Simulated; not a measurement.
# Timings for K2Se: PBE, CCSD(T) and more

K2Se has 3 atoms, and is taken here as neutral and with spin multiplicity 3, which need not be its ground state. A run at the CCSD(T)/def2-TZVPP level (114 basis functions) needed 21 s, on 4 threads of an Intel Xeon at 2.5 GHz, building on an earlier run. Every run below took under a minute.

Neighbour distances: K–Se 3.17 Å, K–K 4.12 Å. Single points, computed with an electronic-structure code. Settings: unrestricted. Each one ran with 4 threads of an Intel Xeon at 2.5 GHz.

| Method | Basis | Energy (hartree) | Correlation energy (hartree) | Wall time | Notes |
| --- | --- | --- | --- | --- | --- |
| PBE-D4 | def2-TZVP (114 functions) | −3600.63108 | – | 3.7 s | no search from other starts; started from an earlier run |
| revPBE-D4 | def2-TZVP (114 functions) | −3601.02705 | – | 4.2 s | no search from other starts; started from an earlier run |
| r²SCAN-D4 | def2-TZVP (114 functions) | −3601.34286 | – | 16 s | no search from other starts; started from an earlier run |
| HF | STO-3G (44 functions) | −3559.76064 | – | 0.71 s | no search from other starts |
| BHLYP-D4 | def2-TZVP (114 functions) | −3601.44323 | – | 10 s | no search from other starts; started from an earlier run |
| PBE0-D4 | def2-TZVP (114 functions) | −3600.80569 | – | 18 s | started from an earlier run |
| B2PLYP | def2-TZVP (114 functions) | −3600.75023 | – | 11 s | 19 frozen orbitals; no search from other starts; started from an earlier run |
| MP2 | def2-TZVP (114 functions) | −3598.77914 | −0.56478 | 3.9 s | 19 frozen orbitals; no search from other starts; started from an earlier run |
| RPA@PBE | def2-TZVP (114 functions) | −3599.07142 | −0.88533 | 5.0 s | 19 frozen orbitals; no search from other starts; started from an earlier run |
| CCSD(T) | def2-TZVPP (114 functions) | −3598.82424 | −0.60988 | 21 s | 19 frozen orbitals; no search from other starts; started from an earlier run |

No ratio to PBE-D4/def2-TZVP is drawn for the higher levels, because of different settings or a start from an earlier run.

The CCSD(T)/def2-TZVPP run was launched with `dft run in.yaml --threads 4 --pin off --events-out ev --progress --plain --max-ram 3916MiB`.

Each time is the wall time of a single run on a shared host, where other jobs can slow it. The program was a development build of December 2026, and later builds may differ in speed. Unless noted, its times include a search for a lower state from other starts. The results hold for the settings shown, and need not be converged.
